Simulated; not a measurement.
C4H11B at 2 levels of theory: results, times and hardware

C4H11B has 16 atoms, and is taken here with a charge of +1 and with spin multiplicity 2. A run at the ωB97M-V/cc-pVTZ-DK level (304 basis functions) took 68 s, on 4 threads of an Arm Neoverse V1. Every run below took under five minutes.

Neighbour distances: C–C 1.52 to 1.55 Å, B–C 1.56 Å, C–H 1.09 to 1.10 Å, B–H 1.20 Å. Single points, computed with an electronic-structure code. Settings: unrestricted. Each run used 4 threads of an Arm Neoverse V1.

Method   Basis                       Energy (hartree)  Wall time  Notes
B3LYP5   cc-pVTZ (304 functions)     −183.43632        38 s
ωB97M-V  cc-pVTZ-DK (304 functions)  −183.50176        68 s       also forces

No ratio is drawn from the two times, since the runs differ in settings.

The ωB97M-V/cc-pVTZ-DK run was launched with:
    dft run in.yaml --threads 4 --pin off --events-out ev --progress --plain --max-ram 10444MiB

Each time is the wall time of a single run on a host shared with other jobs, which makes it rough. The program was a development build of December 2026, and later builds may differ in speed. Unless noted, its times include a search for a lower state from other starts. The results hold for the settings shown, and need not be converged.
